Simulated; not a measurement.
# The cost of calculations on CH3LiNSi

CH3LiNSi has 7 atoms, and is taken here as neutral and with spin multiplicity 2. A run at the CCSD(T)/def2-TZVPP level (165 basis functions) finished in 1.7 min, on 2 threads of an Arm Neoverse V2. Every run below took under five minutes.

Neighbour distances include: Si–N 1.65 Å, Si–C 1.77 Å, Li–Si 2.45 Å, Li–N 1.92 Å. Single points, run with an electronic-structure code. Settings: def2-TZVPP (165 functions); unrestricted. Each run used 2 threads of an Arm Neoverse V2.

| Method | Energy (hartree) | Correlation energy (hartree) | Wall time | Notes |
| --- | --- | --- | --- | --- |
| PBE-D4 | −391.38459 | – | 4.7 s |  |
| r²SCAN-D4 | −391.58968 | – | 11 s |  |
| B3LYP-D4 | −391.71048 | – | 6.5 s |  |
| PBE0-D4 | −391.41807 | – | 6.5 s |  |
| ωB97M-V | −391.60322 | – | 19 s |  |
| CCSD(T) | −391.00991 | −0.56255 | 1.7 min | 7 frozen orbitals |

No ratio to PBE-D4 is drawn for the higher levels, because of different settings or searches for a lower state.

The CCSD(T) run was launched with `dft run in.yaml --threads 2 --pin off --events-out ev --progress --plain --max-ram 4352MiB`.

Times are wall-clock times, each measured once on a host shared with other jobs, which makes it rough. The program was a development build of December 2026, and later builds may differ in speed. Unless noted, its times include a search for a lower state from other starts. The results hold for the settings shown, and need not be converged.
